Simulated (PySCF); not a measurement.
# Timings for C4H9PSe: ωB97X-D and PBE0

C4H9PSe (SMILES CC=C[PH](C)=[Se]) has 15 atoms, and is taken here as neutral and with spin multiplicity 1. A TDDFT calculation at the PBE0/def2-SVPD level (217 basis functions) took 32 s in PySCF, on 1 thread of an Arm Neoverse V1. Every run below took under a minute.

Neighbour distances include: P–Se 2.10 Å, C–P 1.81 to 1.82 Å, C–C 1.34 to 1.49 Å, P–H 1.43 Å. TDDFT calculation with polarisability, computed with PySCF 2.14.0 (with in-house routines). Settings: def2-SVPD (217 functions); density fitting; continuum solvent, acetonitrile. ωB97X-D (6 singlets) took 24 s on 1 thread of an AMD EPYC 9R14 (Zen 4). Result: lowest singlet excitation 5.26 eV, HOMO–LUMO gap 9.56 eV.

Another geometry was used too. Neighbour distances include: P–Se 2.08 Å, C–P 1.80 to 1.83 Å, C–C 1.33 to 1.48 Å, P–H 1.40 Å. TDDFT calculation with polarisability, run with PySCF 2.14.0 (with in-house routines). Settings: def2-SVPD (217 functions); density fitting. PBE0 (6 singlets and 2 triplets) took 32 s on 1 thread of an Arm Neoverse V1. Result: lowest singlet excitation 4.32 eV, HOMO–LUMO gap 5.37 eV.

Each time is the wall time of a single run on a host shared with other jobs, which makes it rough. Results belong to these settings; their convergence is not shown here.
